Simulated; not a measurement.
# Timings for C3H6K: PBE0 and CCSD(T)

C3H6K has 10 atoms, and is taken here with a charge of +1 and with spin multiplicity 1. A run at the CCSD(T)/def2-TZVP level (162 basis functions) needed 80 s, on 2 threads of an AMD EPYC (Zen 3). Every run below took under five minutes.

Neighbour distances: K–C 3.04 to 3.19 Å, C–C 1.22 to 1.45 Å, C–H 1.08 to 1.10 Å, H–H 0.76 Å. No bond of normal length joins C3H4K and H2, which come within 2.96 Å. Single points, run with an electronic-structure code. Each run used 2 threads of an AMD EPYC (Zen 3).

| Method | Basis | Energy (hartree) | Correlation energy (hartree) | HOMO–LUMO gap (eV) | Wall time | Notes |
| --- | --- | --- | --- | --- | --- | --- |
| PBE0 | def2-TZVPD (201 functions) | −717.31491 | – | 7.21 | 20 s | also forces |
| CCSD(T) | def2-TZVP (162 functions) | −716.78484 | −0.72241 | – | 80 s | 8 frozen orbitals |

No ratio is drawn from the two times, since the runs differ in settings.

The CCSD(T)/def2-TZVP run was launched with `dft run input.yaml --threads 2 --pin off --max-ram 4350MiB --events-out events.jsonl --progress --plain --runs-dir runs`.

Times are wall-clock times, each measured once on a host shared with other jobs, which makes it rough. The times of the program are those of a development build of December 2026. Unless noted, its times include a search for a lower state from other starts. The results hold for the settings shown, and need not be converged.
